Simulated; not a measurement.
# What PBE and CCSD(T) cost for Cs2H2

Cs2H2 has 4 atoms, and is taken here with a charge of +1 and with spin multiplicity 2. A run at the CCSD(T)/def2-TZVPP level (100 basis functions) took 7.5 s, on 4 threads of an Arm Neoverse V2, building on an earlier run.

Neighbour distances: Cs–Cs 4.24 Å, Cs–H 2.73 Å. Single points, computed with an electronic-structure code. Settings: unrestricted; core potential. Each one ran with 4 threads of an Arm Neoverse V2.

| Method | Basis | Energy (hartree) | Correlation energy (hartree) | Wall time | Notes |
| --- | --- | --- | --- | --- | --- |
| PBE-D4 | def2-TZVP (70 functions) | −41.26536 | – | 0.95 s | no search from other starts; started from an earlier run |
| r²SCAN-D4 | def2-TZVP (70 functions) | −41.27551 | – | 2.1 s | no search from other starts; started from an earlier run |
| PBE0-D4 | def2-TZVP (70 functions) | −41.24713 | – | 1.2 s |  |
| CCSD(T) | def2-TZVPP (100 functions) | −40.98312 | −0.34242 | 7.5 s | no frozen orbitals; no search from other starts; started from an earlier run |

No ratio to PBE-D4/def2-TZVP is drawn for r²SCAN-D4/def2-TZVP, PBE0-D4/def2-TZVP or CCSD(T)/def2-TZVPP, because of different settings or a start from an earlier run. The T1 diagnostic reaches 0.046, so coupled cluster is less dependable here than usual.

The CCSD(T)/def2-TZVPP run was launched with `dft run in.yaml --threads 4 --pin off --events-out ev --progress --plain --max-ram 3916MiB`.

Times are wall-clock times, each measured once on a shared host, where other jobs can slow it. The times of the program are those of a development build of December 2026. Unless noted, its times include a search for a lower state from other starts. Results belong to these settings; their convergence is not shown here.
